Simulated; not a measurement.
# C3H11HfNO3: results and run times by method

C3H11HfNO3 has 19 atoms, and is taken here with a charge of +1 and with spin multiplicity 2. A run at the PBE0-DH/def2-mTZVPP level (244 basis functions) needed 50 s, on 4 threads of an AMD EPYC 7R13 (Zen 3). Every run below took under a minute.

Neighbour distances include: Hf–O 1.94 Å, Hf–N 2.04 Å, C–N 1.45 Å, C–C 1.52 Å. Single points, computed with an electronic-structure code. Settings: core potential. Each one ran with 4 threads of an AMD EPYC 7R13 (Zen 3).

| Method | Basis | Energy (hartree) | Wall time | Notes |
| --- | --- | --- | --- | --- |
| LDA | def2-mTZVP (217 functions) | −446.13232 | 23 s | restricted open-shell |
| PBE0-DH | def2-mTZVPP (244 functions) | −448.92514 | 50 s | 7 frozen orbitals; unrestricted; also forces |

No cost ratio is given, since the runs differ in settings.

Another geometry was used too. Neighbour distances include: Hf–O 2.17 to 2.18 Å, Hf–N 2.29 Å, C–N 1.62 Å, C–C 1.70 Å. The geometry need not be a minimum. Single point with forces, run with an electronic-structure code. Settings: def2-mTZVPP (244 functions); unrestricted; core potential. ωB97M-V took 30 s on 4 threads of an AMD EPYC 7R13 (Zen 3). Result: energy −449.01089 hartree.

The PBE0-DH/def2-mTZVPP run was launched with `dft run in.yaml --threads 4 --pin off --events-out ev --progress --plain --max-ram 66560MiB --backend cpu`.

Each time is the wall time of a single run on a host shared with other jobs, which makes it rough. The times of the program are those of a development build of December 2026. Unless noted, its times include a search for a lower state from other starts. The results hold for the settings shown, and need not be converged.
